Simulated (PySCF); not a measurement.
# How long does PBE0 take for C5H2FN3?

C5H2FN3 (SMILES N#CC(C#N)(C#N)CF) has 11 atoms, and is taken here as neutral and with spin multiplicity 1. A TDDFT calculation at the PBE0/def2-SVPD level (199 basis functions) finished in 32 s in PySCF, on 1 thread of an Arm Neoverse V1. Every run below took under a minute.

Neighbour distances: C–F 1.36 Å, C–N 1.14 Å, C–C 1.46 to 1.55 Å, C–H 1.10 Å. TDDFT calculations with polarisability, run with PySCF 2.14.0 (with in-house routines). Settings: density fitting. Each one ran with 1 thread of an Arm Neoverse V1.
- LDA (ANO-RCC-VDZP, 136 functions; 1 singlet and 5 triplets; Tamm–Dancoff): 57 s; lowest singlet excitation 7.01 eV, HOMO–LUMO gap 6.82 eV
- PBE0 (def2-SVPD, 199 functions; 6 singlets and 2 triplets): 32 s; lowest singlet excitation 7.59 eV, HOMO–LUMO gap 9.39 eV

No cost ratio is given, since the runs differ in settings.

Each time is the wall time of a single run on a shared host, where other jobs can slow it. The results hold for the settings shown, and need not be converged.
